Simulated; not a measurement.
# The cost of calculations on C3H10OSi

C3H10OSi has 15 atoms, and is taken here with a charge of +1 and with spin multiplicity 2. A run at the PBE0/def2-SVP level (124 basis functions) needed 8.0 s, on 4 threads of an Arm Neoverse V2. Every run below took under ten seconds.

Neighbour distances include: Si–C 1.90 Å, C–O 1.43 Å, C–C 1.52 Å, Si–H 1.49 Å. Single point with forces, run with an electronic-structure code. Settings: aug-cc-pVDZ (209 functions); unrestricted. revPBE0 took 5.5 s on 4 threads of an Arm Neoverse V2. Result: energy −484.57639 hartree.

Another geometry was used too. Neighbour distances include: Si–C 1.86 Å, C–O 1.43 Å, C–C 1.51 to 1.52 Å, Si–H 1.48 to 1.49 Å. The geometry need not be a minimum. Single point, computed with an electronic-structure code. Settings: def2-SVP (124 functions); unrestricted. PBE0 took 8.0 s on 4 threads of an Arm Neoverse V2. Result: energy −484.09018 hartree.

The PBE0/def2-SVP run was launched with `dft run in.yaml --threads 4 --pin off --events-out ev --progress --plain --max-ram 10444MiB`.

Times are wall-clock times, each measured once on a host shared with other jobs, which makes it rough. The times of the program are those of a development build of December 2026. Unless noted, its times include a search for a lower state from other starts. The results hold for the settings shown, and need not be converged.
